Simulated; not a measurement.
# How long does r²SCAN take for SnSiNHF2?

SnSiNHF2 (SMILES F[Si]1=[Sn]([F])[NH]1) has 6 atoms, and is taken here as neutral and with spin multiplicity 1. A run at the r²SCAN-D4/def2-SVP level (91 basis functions) needed 2.5 s, on 1 thread of an Intel Xeon Platinum 8259CL (Cascade Lake). Every run below took under ten seconds.

Neighbour distances include: Sn–Si 2.77 Å, Sn–F 2.09 Å, Sn–N 2.20 Å, Si–F 1.64 Å. Single points, computed with an electronic-structure code. Hardware for each run: 1 thread of an Intel Xeon Platinum 8259CL (Cascade Lake).

| Method | Basis | Energy (hartree) | HOMO–LUMO gap (eV) | Wall time | Notes |
| --- | --- | --- | --- | --- | --- |
| r²SCAN-D4 | def2-SVP (91 functions) | −758.56496 | 2.83 | 2.5 s | no search from other starts; core potential |
| HF | STO-3G (52 functions) | −6499.25687 | – | 1.2 s |  |

No cost ratio is given, since the runs differ in settings.

The r²SCAN-D4/def2-SVP run was launched with `dft run input.yaml --threads 1 --pin off --max-ram 2610MiB --events-out events.jsonl --progress --plain --runs-dir runs`.

Times are wall-clock times, each measured once on a host shared with other jobs, which makes it rough. The times of the program are those of a development build of December 2026. Unless noted, its times include a search for a lower state from other starts. Results belong to these settings; their convergence is not shown here.
